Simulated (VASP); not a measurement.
# What PBE and r²SCAN cost for ZnS4

The system is a crystal of composition ZnS4. A run at the r²SCAN level (5 atoms, 8×8×6 k mesh) needed 12 min in VASP, with 1 MPI rank on an Intel Xeon.

Cell: 5 atoms, space group C2/m, edges of 5.064, 5.064 and 5.201 Å, angles of 92.5°, 92.5° and 115.1°, 24.07 Å³ per atom. Single points with forces and stress, computed with VASP 6.6.1. Settings: an 8×8×6 k mesh; no spin polarisation.
- PBE (plane waves to 500 eV with PAW (S, Zn)): 3.0 min with 1 MPI rank on an AMD EPYC (Zen 5); no gap, pressure −0.2 GPa, largest force 0.165 eV/Å
- r²SCAN (plane waves to 550 eV with PAW (S, Zn); also fields on a grid): 12 min with 1 MPI rank on an Intel Xeon; no gap, pressure −1.7 GPa, largest force 0.468 eV/Å

No cost ratio is given, since the runs differ in hardware and settings. The time of r²SCAN includes a first step with PBE, which took 3.6 min.

Each step of the r²SCAN run was launched with `mpirun -np 1 vasp_std > vasp.out`.

Each time is the wall time of a single run on a shared host, where other jobs can slow it. Results belong to these settings; their convergence is not shown here.
